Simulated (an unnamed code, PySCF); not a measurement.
The cost of calculations on C3H9Si

C3H9Si has 13 atoms, and is taken here with a charge of −1 and with spin multiplicity 1. A run at the CCSD(T)/def2-TZVPD level (235 basis functions) finished in 5.9 min in the unnamed code, on 4 threads of an Arm Neoverse V1, building on an earlier run. Every run below took under ten minutes.

Neighbour distances: Si–C 1.96 Å, C–H 1.10 to 1.11 Å. Single points, computed with the unnamed code. Settings: no search from other starts. Each one ran with 4 threads of an Arm Neoverse V1.

Method     Basis                       Energy (hartree)  Correlation energy (hartree)  HOMO–LUMO gap (eV)  Wall time  Notes
BLYP-D4    def2-TZVPD (235 functions)  −409.22953        –                             2.33                2.7 s      started from an earlier run
PBE-D4     def2-TZVPD (235 functions)  −408.97243        –                             2.37                2.3 s      started from an earlier run
B97M-V     def2-TZVPD (235 functions)  −409.21759        –                             2.59                11 s       started from an earlier run
r²SCAN-D4  def2-TZVPD (235 functions)  −409.18343        –                             3.00                5.5 s      started from an earlier run; also forces
HF         6-31G (58 functions)        −407.65016        –                             11.27               0.25 s
B3LYP-D4   def2-TZVPD (235 functions)  −409.33864        –                             3.40                3.1 s      started from an earlier run
PBE0-D4    def2-TZVPD (235 functions)  −409.02077        –                             3.72                2.9 s      started from an earlier run
ωB97M-V    def2-TZVPD (235 functions)  −409.18381        –                             6.51                10 s       started from an earlier run
PBE-QIDH   def2-TZVPD (235 functions)  −408.90160        –                             –                   5.5 s      8 frozen orbitals; started from an earlier run
RPA@PBE    def2-TZVPD (235 functions)  −408.91136        −1.15427                      –                   6.0 s      8 frozen orbitals; started from an earlier run
CCSD(T)    def2-TZVPD (235 functions)  −408.55357        −0.75303                      –                   5.9 min    8 frozen orbitals; started from an earlier run

No ratio to PBE-D4/def2-TZVPD is drawn for the higher levels, because of different settings or a start from an earlier run. The highest filled level lies above zero in at least one run, where the extra charge is then held only by the finite basis.

Another geometry was used too. Neighbour distances: Si–C 1.92 Å, C–H 1.09 to 1.10 Å. Single point, computed with PySCF 2.14.0. Settings: def2-SVPD (156 functions), G₀W₀@TPSSh. Result: HOMO–LUMO gap 6.32 eV.

The GW gap is that between quasiparticle levels.

The CCSD(T)/def2-TZVPD run was launched with:
    dft run in.yaml --threads 4 --pin off --events-out ev --progress --plain --max-ram 3916MiB

Times are wall-clock times, each measured once on a shared host, where other jobs can slow it. The times of the unnamed code are those of a development build of December 2026. Results belong to these settings; their convergence is not shown here.
